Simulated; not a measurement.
# The cost of calculations on La2SbO2

The system is a crystal of composition La2SbO2. A relaxation of cell and atoms at the r²SCAN+rVV10 level (5 atoms, 8×8×8 k mesh) finished in 2.8 min, on 1 thread of an Arm Neoverse V2. Every run below took under five minutes.

Starting cell: 5 atoms, space group I4/mmm, edges of 7.432 Å, angles of 148.2°, 148.2° and 45.5°, 22.67 Å³ per atom. Relaxations of cell and atoms, computed with an electronic-structure code. Settings: an 8×8×8 k mesh; no spin polarisation. Each run used 1 thread of an Arm Neoverse V2.

| Method | Basis | Relaxed volume (Å³/atom) | Gap (eV) | Wall time |
| --- | --- | --- | --- | --- |
| PBE | PAW, 420 eV | 23.32 | none | 94 s |
| PBEsol | PAW, 420 eV | 22.29 | none | 82 s |
| r²SCAN+rVV10 | PAW, 500 eV | 22.77 | none | 2.8 min |

No ratio to PBE is drawn for r²SCAN+rVV10, since the runs differ in settings.

The r²SCAN+rVV10 run was launched with `dft run input.yaml --threads 1 --pin off --max-ram 3072MiB --backend cpu --events-out ev --progress --plain --runs-dir out`.

Times are wall-clock times, each measured once on a host shared with other jobs, which makes it rough. The times of the program are those of a development build of December 2026. Results belong to these settings; their convergence is not shown here.
